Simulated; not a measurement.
# What PBE and PBE0 cost for Sn10H15

Sn10H15 has 25 atoms, and is taken here with a charge of +2 and with spin multiplicity 2. A run at the PBE0-D4/def2-TZVP level (590 basis functions) took 11 s, on one NVIDIA H100 GPU and 2 threads of an AMD EPYC 7R13 (Zen 3), building on an earlier run.

Neighbour distances: Sn–Sn 2.84 to 3.25 Å, Sn–H 1.72 to 1.96 Å. Single points, run with an electronic-structure code. Settings: def2-TZVP (590 functions); unrestricted; no search from other starts; density fitting; core potential; started from an earlier run. Each one ran with one NVIDIA H100 GPU and 2 threads of an AMD EPYC 7R13 (Zen 3).

| Method | Energy (hartree) | Wall time |
| --- | --- | --- |
| PBE-D4 | −2151.58308 | 8.5 s |
| PBE0-D4 | −2151.68437 | 11 s |

No ratio is drawn from the two times, because of a start from an earlier run.

The PBE0-D4 run was launched with `dft run in.yaml --threads 2 --pin off --events-out ev --progress --plain --max-ram 22528MiB --backend cuda --devices 0, --max-vram 18GiB`.

Times are wall-clock times, each measured once on a host shared with other jobs, which makes it rough. Other jobs may have used the GPU too. The times of the program are those of a development build of December 2026. Results belong to these settings; their convergence is not shown here.
